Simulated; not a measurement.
# Timings for CH2Cl2FSi: PBE, CCSD(T) and more

CH2Cl2FSi (SMILES [CH2][Si](F)(Cl)Cl) has 7 atoms, and is taken here as neutral and with spin multiplicity 4, which need not be its ground state. A run at the CCSD(T)/cc-pVDZ level (92 basis functions) finished in 3.1 min, on 1 thread of an Arm Neoverse V2. Every run below took under five minutes.

Neighbour distances: Si–Cl 2.03 Å, Si–F 1.58 Å, Si–C 1.81 Å, C–H 1.08 Å. Single points, run with an electronic-structure code. Settings: cc-pVDZ (92 functions); unrestricted. Each run used 1 thread of an Arm Neoverse V2.

| Method | Energy (hartree) | Correlation energy (hartree) | Wall time | Notes |
| --- | --- | --- | --- | --- |
| PBE | −1348.20046 | – | 43 s |  |
| SVWN5 | −1343.74819 | – | 30 s |  |
| r²SCAN | −1348.72423 | – | 3.2 min |  |
| HF | −1346.22646 | – | 67 s |  |
| B3LYP | −1348.90895 | – | 45 s |  |
| CAM-B3LYP | −1348.83737 | – | 53 s |  |
| PBE0 | −1348.30092 | – | 41 s |  |
| MP2 | −1346.86608 | −0.63962 | 49 s | 17 frozen orbitals |
| CCSD(T) | −1346.93965 | −0.71320 | 3.1 min | 17 frozen orbitals |

No ratio to PBE is drawn for the higher levels, because of different settings or searches for a lower state. MP2 gives 90 % of the correlation energy of CCSD(T). The T1 diagnostic reaches 0.047, so coupled cluster is less dependable here than usual.

The CCSD(T) run was launched with `dft run run.yaml --threads 1 --pin off --max-ram 2610MiB --events-out events.jsonl --progress --plain --runs-dir runs`.

Each time is the wall time of a single run on a host shared with other jobs, which makes it rough. The program was a development build of December 2026, and later builds may differ in speed. Unless noted, its times include a search for a lower state from other starts. The results hold for the settings shown, and need not be converged.
